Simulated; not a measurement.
# Al3O3: results and run times by method

Al3O3 has 6 atoms, and is taken here with a charge of +1 and with spin multiplicity 1. A run at the CCSD(T)/def2-TZVPP level (219 basis functions) needed 61 s, on 4 threads of an Arm Neoverse V1, building on an earlier run. Every run below took under five minutes.

Neighbour distances: Al–O 1.92 to 2.08 Å, O–O 1.45 Å. Single points, run with an electronic-structure code. Settings: no search from other starts. Each one ran with 4 threads of an Arm Neoverse V1.

| Method | Basis | Energy (hartree) | Correlation energy (hartree) | HOMO–LUMO gap (eV) | Wall time | Notes |
| --- | --- | --- | --- | --- | --- | --- |
| LDA | def2-TZVP (204 functions) | −948.03176 | – | 1.66 | 1.0 s | started from an earlier run |
| BLYP-D4 | def2-TZVP (204 functions) | −952.79090 | – | 1.83 | 1.8 s | started from an earlier run |
| r²SCAN-D4 | def2-TZVP (204 functions) | −952.53647 | – | 2.08 | 3.4 s | started from an earlier run |
| HF | STO-3G (42 functions) | −938.49663 | – | 13.02 | 0.15 s |  |
| B3LYP-D4 | def2-TZVP (204 functions) | −952.82223 | – | 3.42 | 2.6 s | started from an earlier run |
| PBE0-D4 | def2-TZVP (204 functions) | −952.16075 | – | 3.79 | 2.7 s | started from an earlier run |
| MP2 | def2-TZVP (204 functions) | −950.98180 | −0.85849 | – | 2.1 s | 18 frozen orbitals; started from an earlier run |
| CCSD(T) | def2-TZVPP (219 functions) | −951.05275 | −0.92885 | – | 61 s | 18 frozen orbitals; started from an earlier run |

No ratio to LDA/def2-TZVP is drawn for the higher levels, because of different settings or a start from an earlier run.

The CCSD(T)/def2-TZVPP run was launched with `dft run in.yaml --threads 4 --pin off --events-out ev --progress --plain --max-ram 4787MiB`.

Times are wall-clock times, each measured once on a host shared with other jobs, which makes it rough. The program was a development build of December 2026, and later builds may differ in speed. Results belong to these settings; their convergence is not shown here.
